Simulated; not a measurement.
# Timings for InSnSiNH4: r²SCAN, CCSD(T) and more

InSnSiNH4 has 8 atoms, and is taken here as neutral and with spin multiplicity 1. A run at the CCSD(T)/def2-SVP level (104 basis functions) needed 15 s, on 2 threads of an Arm Neoverse V1. Every run below took under a minute.

Neighbour distances include: Sn–N 2.08 Å, In–N 2.18 Å, Si–N 1.75 Å, Sn–H 1.81 Å. Single points, run with an electronic-structure code. Settings: core potential. Hardware for each run: 2 threads of an Arm Neoverse V1.

| Method | Basis | Energy (hartree) | Correlation energy (hartree) | HOMO–LUMO gap (eV) | Dipole (D) | Wall time | Notes |
| --- | --- | --- | --- | --- | --- | --- | --- |
| PBE0 | def2-TZVPD (228 functions) | −750.97492 | – | 4.18 | 2.61 | 13 s | also forces |
| MP2 | def2-TZVPP (229 functions) | −749.27781 | −0.92818 | – | – | 9.6 s | 14 frozen orbitals |
| CCSD(T) | def2-SVP (104 functions) | −748.67017 | −0.50497 | – | – | 15 s | 14 frozen orbitals |

No ratio to PBE0/def2-TZVPD is drawn for MP2/def2-TZVPP or CCSD(T)/def2-SVP, since the runs differ in settings.

Another geometry was used too. Neighbour distances include: Sn–N 2.02 Å, In–N 2.23 Å, Si–N 1.72 Å, Sn–H 1.84 Å. Single point, run with an electronic-structure code. Settings: def2-SVP (104 functions); no search from other starts; core potential. r²SCAN-D4 took 2.5 s on 2 threads of an Arm Neoverse V1. Result: energy −751.06634 hartree.

The CCSD(T)/def2-SVP run was launched with `dft run input.yaml --threads 2 --pin off --max-ram 4350MiB --events-out events.jsonl --progress --plain --runs-dir runs`.

Each time is the wall time of a single run on a host shared with other jobs, which makes it rough. The times of the program are those of a development build of December 2026. Unless noted, its times include a search for a lower state from other starts. The results hold for the settings shown, and need not be converged.
